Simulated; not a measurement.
# Timings for Ca3Au: PBE and r²SCAN

The system is a crystal of composition Ca3Au. A relaxation of cell and atoms at the r²SCAN level (16 atoms, 4×4×6 k mesh) took 6.7 min, on 4 threads of an Intel Xeon Platinum 8259CL (Cascade Lake). Every run below took under ten minutes.

Starting cell: 16 atoms, space group Pnma, edges of 7.781, 9.979 and 6.810 Å, angles of 90°, 33.05 Å³ per atom. Relaxations of cell and atoms, run with an electronic-structure code. Settings: a 4×4×6 k mesh; no spin polarisation.

| Method | Basis | Relaxed volume (Å³/atom) | Gap (eV) | Wall time | Hardware |
| --- | --- | --- | --- | --- | --- |
| PBE | PAW, 420 eV | 33.11 | none | 8.7 min | 1 thread, Intel Xeon 6975P-C (Granite Rapids) |
| r²SCAN | PAW, 500 eV | 32.94 | none | 6.7 min | 4 threads, Intel Xeon Platinum 8259CL (Cascade Lake) |

No cost ratio is given, since the runs differ in hardware and settings.

The r²SCAN run was launched with `dft run input.yaml --threads 4 --pin off --max-ram 8192MiB --backend cpu --events-out ev --progress --plain --runs-dir out`.

Each time is the wall time of a single run on a host shared with other jobs, which makes it rough. The program was a development build of December 2026, and later builds may differ in speed. The results hold for the settings shown, and need not be converged.
